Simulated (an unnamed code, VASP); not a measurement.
Timings for WMoSe2S2: PBE, HSE06 and more

The system is a slab of composition WMoSe2S2. A run at the HSE06 level (6 atoms, 6×6×1 k mesh) needed 3.8 min in the unnamed code, on 4 threads of an Arm Neoverse V1.

Cell: 6 atoms, edges of 3.231, 3.231 and 44.150 Å, angles of 90°, 90° and 120°. Single points with forces and stress, computed with the unnamed code. Settings: no spin polarisation. Each run used 4 threads of an Arm Neoverse V1.

Method  Basis        k mesh   Gap (eV)  Largest force (eV/Å)  Wall time  Notes
PBE     PAW, 420 eV  6×6×1    1.03      0.311                 4.7 s
r²SCAN  PAW, 500 eV  12×12×1  1.15      0.035                 30 s       also bands on a path
HF      PAW, 420 eV  6×6×1    5.35      0.751                 5.1 min    also bands on a path and fields on a grid
HSE06   PAW, 420 eV  6×6×1    1.48      0.354                 3.8 min    also bands on a path and fields on a grid
PBE0    PAW, 420 eV  6×6×1    2.13      0.350                 3.8 min    also bands on a path and fields on a grid

At the same numerical settings on the same kind of machine, HSE06 took about 0.75 times as long as HF. A ratio under one can come from fewer iterations or a quieter host. No ratio to HF is drawn for PBE0, because of possibly different loads on the hosts. From PBE to HSE06 the gap goes from 1.03 to 1.48 eV.

The cell is the same as above. Single points with forces and stress, run with VASP 6.6.1. Settings: no spin polarisation.

Method  Basis                             k mesh   Gap (eV)  Largest force (eV/Å)  Hardware
PBE     PAW (Mo_sv, S, Se, W_sv), 400 eV  12×12×1  1.07      0.352                 1 MPI rank, Intel Xeon
r²SCAN  PAW (Mo_sv, S, Se, W_sv), 440 eV  12×12×1  1.19      0.068                 1 MPI rank, Intel Xeon
PBE0    PAW (Mo_sv, S, Se, W_sv), 400 eV  6×6×1    2.22      0.344                 4 MPI ranks, Intel Xeon Platinum 8375C (Ice Lake)

Another structure of this composition, at the start: 6 atoms, edges of 3.214, 3.214 and 44.150 Å, angles of 90°, 90° and 120°. Relaxations of the atoms and part of the cell, run with the unnamed code. Settings: a 12×12×1 k mesh; no spin polarisation. Hardware for each run: 4 threads of an Arm Neoverse V1.

Method        Basis        Gap (eV)  Wall time  Notes
PBE-D4        PAW, 420 eV  1.13      49 s       also fields on a grid
r²SCAN+rVV10  PAW, 500 eV  1.16      3.6 min

No ratio is drawn from the two times, since the runs differ in settings.

The HSE06 run was launched with:
    dft run input.yaml --threads 4 --pin off --max-ram 5529MiB --backend cpu --events-out ev --progress --plain --runs-dir out

Times are wall-clock times, each measured once on a shared host, where other jobs can slow it. The times of the unnamed code are those of a development build of December 2026. Gaps lie between the cell's highest filled and lowest empty level on the k mesh. The results hold for the settings shown, and need not be converged.
